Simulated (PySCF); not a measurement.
# What ωB97X-D and PBE0 cost for C7H9FOSi

C7H9FOSi (SMILES FCc1ccc(O[SiH3])cc1) has 19 atoms, and is taken here as neutral and with spin multiplicity 1. An NMR calculation at the PBE0/pcSseg-1 level (222 basis functions) finished in 73 s in PySCF, on 1 thread of an Intel Xeon at 2.7 GHz.

Neighbour distances include: Si–O 1.68 Å, C–F 1.37 Å, C–O 1.35 Å, C–C 1.39 to 1.50 Å. NMR calculations, computed with PySCF 2.14.0 (with in-house routines). Settings: pcSseg-1 (222 functions); density fitting. Each run used 1 thread of an Intel Xeon at 2.7 GHz.
- PBE0 (continuum solvent, methanol): 73 s; mean C shielding 58.1 ppm, mean H shielding 25.00 ppm, HOMO–LUMO gap 6.20 eV
- ωB97X-D: 90 s; mean C shielding 57.4 ppm, mean H shielding 25.31 ppm, HOMO–LUMO gap 9.66 eV

No cost ratio is given, since the runs differ in settings.

Times are wall-clock times, each measured once on a host shared with other jobs, which makes it rough. Results belong to these settings; their convergence is not shown here.
